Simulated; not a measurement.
# The cost of calculations on GaGeNH3F

GaGeNH3F has 7 atoms, and is taken here as neutral and with spin multiplicity 1. A run at the r²SCAN-D4/def2-SVP level (107 basis functions) needed 1.1 s, on 2 threads of an Intel Xeon 6975P-C (Granite Rapids).

Neighbour distances: Ga–Ge 2.91 Å, Ge–F 1.93 Å, Ge–N 1.80 Å, N–H 1.01 Å. No bond of normal length joins GaGeNH2F and H, which come within 1.93 Å. Single points, run with an electronic-structure code. Each run used 2 threads of an Intel Xeon 6975P-C (Granite Rapids).
- r²SCAN-D4 (def2-SVP, 107 functions; no search from other starts): 1.1 s; energy −4157.55467 hartree, HOMO–LUMO gap 2.27 eV
- HF (STO-3G, 49 functions): 0.72 s; energy −4106.02427 hartree

No ratio is drawn from the two times, since the runs differ in settings.

The r²SCAN-D4/def2-SVP run was launched with `dft run input.yaml --threads 2 --pin off --max-ram 4350MiB --events-out events.jsonl --progress --plain --runs-dir runs`.

Each time is the wall time of a single run on a shared host, where other jobs can slow it. The program was a development build of December 2026, and later builds may differ in speed. Unless noted, its times include a search for a lower state from other starts. The results hold for the settings shown, and need not be converged.
